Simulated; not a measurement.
# What PBE and CCSD(T) cost for Li7Sn

Li7Sn has 8 atoms, and is taken here as neutral and with spin multiplicity 2. A run at the CCSD(T)/def2-TZVP level (148 basis functions) finished in 2.1 min, on 4 threads of an Intel Xeon Platinum 8488C (Sapphire Rapids), building on an earlier run. Every run below took under five minutes.

Neighbour distances: Li–Sn 2.57 to 2.78 Å, Li–Li 2.82 to 3.20 Å. Single points, run with an electronic-structure code. Settings: def2-TZVP (148 functions); unrestricted; no search from other starts; core potential; started from an earlier run. Hardware for each run: 4 threads of an Intel Xeon Platinum 8488C (Sapphire Rapids).

| Method | Energy (hartree) | Correlation energy (hartree) | Dipole (D) | Wall time | Notes |
| --- | --- | --- | --- | --- | --- |
| PBE-D4 | −266.84111 | – | 2.66 | 6.5 s | also forces |
| r²SCAN-D4 | −267.04209 | – | – | 17 s |  |
| LC-ωPBE | −266.90745 | – | – | 20 s |  |
| PBE0-D4 | −266.87632 | – | – | 8.5 s |  |
| r²SCAN0-D4 | −267.01066 | – | – | 18 s |  |
| CCSD(T) | −266.20951 | −0.67081 | – | 2.1 min | 4 frozen orbitals |

No ratio to PBE-D4 is drawn for the higher levels, since the runs differ in settings. ⟨S²⟩ of the unrestricted determinant reaches 1.54, against 0.75 for a pure spin state. The T1 diagnostic reaches 0.060, so coupled cluster is less dependable here than usual.

The CCSD(T) run was launched with `dft run in.yaml --threads 4 --pin off --events-out ev --progress --plain --max-ram 3916MiB`.

Each time is the wall time of a single run on a host shared with other jobs, which makes it rough. The times of the program are those of a development build of December 2026. Results belong to these settings; their convergence is not shown here.
